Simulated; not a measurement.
Timings for GeSiHOF2: HF and r²SCAN

GeSiHOF2 (SMILES O[Si](F)=[Ge][F]) has 6 atoms, and is taken here as neutral and with spin multiplicity 2. A run at the r²SCAN-D4/def2-SVP level (97 basis functions) needed 1.6 s, on 2 threads of an Intel Xeon 6975P-C (Granite Rapids).

Neighbour distances include: Ge–Si 2.35 Å, Ge–F 1.86 Å, Si–F 1.62 Å, Si–O 1.63 Å. Single points, computed with an electronic-structure code. Settings: unrestricted. Each one ran with 2 threads of an Intel Xeon 6975P-C (Granite Rapids).

Method     Basis                    Energy (hartree)  Wall time  Notes
r²SCAN-D4  def2-SVP (97 functions)  −2641.37245       1.6 s      no search from other starts
HF         STO-3G (43 functions)    −2607.79843       0.34 s

No ratio is drawn from the two times, since the runs differ in settings.

The r²SCAN-D4/def2-SVP run was launched with:
    dft run input.yaml --threads 2 --pin off --max-ram 4350MiB --events-out events.jsonl --progress --plain --runs-dir runs

Times are wall-clock times, each measured once on a host shared with other jobs, which makes it rough. The program was a development build of December 2026, and later builds may differ in speed. Unless noted, its times include a search for a lower state from other starts. The results hold for the settings shown, and need not be converged.
